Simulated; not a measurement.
# Timings for NbMoTe4: PBE, r²SCAN and more

The system is a crystal of composition NbMoTe4. A run at the r²SCAN level (6 atoms, 12×12×4 k mesh) finished in 1.7 min, on 4 threads of an Intel Xeon Platinum 8259CL (Cascade Lake). Every run below took under five minutes.

Cell: 6 atoms, space group P-6m2, edges of 3.623, 3.623 and 14.736 Å, angles of 90°, 90° and 120°, 27.92 Å³ per atom. Single points with forces, stress and populations, computed with an electronic-structure code. Each run used 4 threads of an Intel Xeon Platinum 8259CL (Cascade Lake).

| Method | Basis | k mesh | Gap (eV) | Pressure (GPa) | Largest force (eV/Å) | Net moment (μB) | Wall time | Notes |
| --- | --- | --- | --- | --- | --- | --- | --- | --- |
| PBE | PAW, 420 eV | 6×6×2 | none | 0.1 | 0.004 | 0.38 | 14 s | spin-polarised |
| PBEsol | PAW, 420 eV | 12×12×4 | none | −3.3 | 0.291 | – | 69 s | no spin polarisation; also bands on a path, DOS, Bader charges and fields on a grid |
| r²SCAN | PAW, 500 eV | 12×12×4 | none | −0.6 | 0.201 | – | 1.7 min | no spin polarisation; also bands on a path, DOS, Bader charges and fields on a grid |

No ratio to PBE is drawn for r²SCAN, since the runs differ in settings.

The r²SCAN run was launched with `dft run input.yaml --threads 4 --pin off --max-ram 8192MiB --backend cpu --events-out ev --progress --plain --runs-dir out`.

Each time is the wall time of a single run on a host shared with other jobs, which makes it rough. The program was a development build of December 2026, and later builds may differ in speed. Results belong to these settings; their convergence is not shown here.
